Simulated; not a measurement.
# What PBE and CCSD(T) cost for K3H4

K3H4 has 7 atoms, and is taken here with a charge of −1 and with spin multiplicity 1. A run at the CCSD(T)/def2-TZVPPD level (176 basis functions) took 42 s, on 4 threads of an Arm Neoverse V1, building on an earlier run. Every run below took under a minute.

Neighbour distances: K–K 3.65 Å, K–H 2.61 to 2.65 Å. Single points, computed with an electronic-structure code. Settings: no search from other starts. Hardware for each run: 4 threads of an Arm Neoverse V1.

| Method | Basis | Energy (hartree) | Correlation energy (hartree) | HOMO–LUMO gap (eV) | Wall time | Notes |
| --- | --- | --- | --- | --- | --- | --- |
| LDA | def2-TZVPD (144 functions) | −1796.86163 | – | 2.18 | 1.1 s | started from an earlier run |
| PBE-D4 | def2-TZVPD (144 functions) | −1801.46586 | – | 2.08 | 2.0 s | started from an earlier run |
| B97M-V | def2-TZVPD (144 functions) | −1801.70407 | – | 2.39 | 10 s | started from an earlier run |
| r²SCAN-D4 | def2-TZVPD (144 functions) | −1802.01162 | – | 2.64 | 4.5 s | started from an earlier run |
| HF | 6-31G (89 functions) | −1799.59223 | – | 6.35 | 0.60 s |  |
| CAM-B3LYP-D4 | def2-TZVPD (144 functions) | −1802.20844 | – | 4.88 | 2.7 s | started from an earlier run |
| HSE06-D4 | def2-TZVPD (144 functions) | −1801.58351 | – | 2.76 | 2.5 s | started from an earlier run |
| r²SCANh-D4 | def2-TZVPD (144 functions) | −1802.01265 | – | 3.06 | 4.4 s | started from an earlier run |
| MP2 | def2-TZVPD (144 functions) | −1800.28214 | −0.57586 | – | 1.2 s | 15 frozen orbitals; started from an earlier run |
| RPA@PBE | def2-TZVPD (144 functions) | −1800.65457 | −0.97330 | – | 3.6 s | 15 frozen orbitals; started from an earlier run |
| CCSD(T) | def2-TZVPPD (176 functions) | −1800.36998 | −0.66287 | – | 42 s | 15 frozen orbitals; started from an earlier run |

No ratio to PBE-D4/def2-TZVPD is drawn for the higher levels, because of different settings or a start from an earlier run.

The CCSD(T)/def2-TZVPPD run was launched with `dft run in.yaml --threads 4 --pin off --events-out ev --progress --plain --max-ram 3916MiB`.

Times are wall-clock times, each measured once on a shared host, where other jobs can slow it. The times of the program are those of a development build of December 2026. The results hold for the settings shown, and need not be converged.
